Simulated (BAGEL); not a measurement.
# What HF and B3LYP cost for C2H5Si2

C2H5Si2 (SMILES [SiH2-]C#C[SiH3]) has 9 atoms, and is taken here with a charge of −1 and with spin multiplicity 1. A run at the B3LYP/cc-pVDZ level (89 basis functions) finished in 13 s in BAGEL, on 1 thread of an Arm Neoverse V1. Every run below took under a minute.

Neighbour distances: Si–C 1.80 to 1.82 Å, C–C 1.23 Å, Si–H 1.49 to 1.50 Å. Single points, run with BAGEL 1.2.2. Settings: cc-pVDZ (89 functions); density fitting with qzvpp-jkfit. Each one ran with 1 thread of an Arm Neoverse V1.

| Method | Energy (hartree) | HOMO–LUMO gap (eV) | Wall time |
| --- | --- | --- | --- |
| HF | −656.43570 | 8.99 | 1.8 s |
| B3LYP | −658.18865 | 3.62 | 13 s |
| PBE0 | −657.79796 | 3.94 | 11 s |

No ratio to HF is drawn for B3LYP or PBE0, because of a very short run. The highest filled level lies above zero in at least one run, where the extra charge is then held only by the finite basis.

The B3LYP run was launched with `BAGEL_NUM_THREADS=1 BAGEL dft.json > dft.out`.

Times are wall-clock times, each measured once on a shared host, where other jobs can slow it. The results hold for the settings shown, and need not be converged.
